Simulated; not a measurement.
# Timings for Ga2H2S2Br4: PBE, PBE0 and more

Ga2H2S2Br4 has 10 atoms, and is taken here with a charge of +1 and with spin multiplicity 2. A run at the PBE0-D4/def2-TZVP level (374 basis functions) took 23 s, on one NVIDIA H100 GPU and 2 threads of an AMD EPYC 7R13 (Zen 3). Every run below took under a minute.

Neighbour distances: Ga–Br 2.28 to 2.30 Å, Ga–S 2.39 Å, S–H 1.36 Å. Single points, computed with an electronic-structure code. Settings: def2-TZVP (374 functions); unrestricted; no search from other starts. Hardware for each run: one NVIDIA H100 GPU and 2 threads of an AMD EPYC 7R13 (Zen 3).

| Method | Energy (hartree) | Wall time | Notes |
| --- | --- | --- | --- |
| PBE-D4 | −14941.51349 | 17 s | started from an earlier run |
| CAM-B3LYP-D4 | −14944.69415 | 25 s | started from an earlier run |
| PBE0-D4 | −14941.99376 | 23 s |  |

No ratio to PBE-D4 is drawn for CAM-B3LYP-D4 or PBE0-D4, because of different settings or a start from an earlier run.

The PBE0-D4 run was launched with `dft run in.yaml --threads 2 --pin off --events-out ev --progress --plain --max-ram 32768MiB --backend cuda --devices 0, --max-vram 18GiB`.

Each time is the wall time of a single run on a shared host, where other jobs can slow it. Other jobs may have used the GPU too. The program was a development build of December 2026, and later builds may differ in speed. Results belong to these settings; their convergence is not shown here.
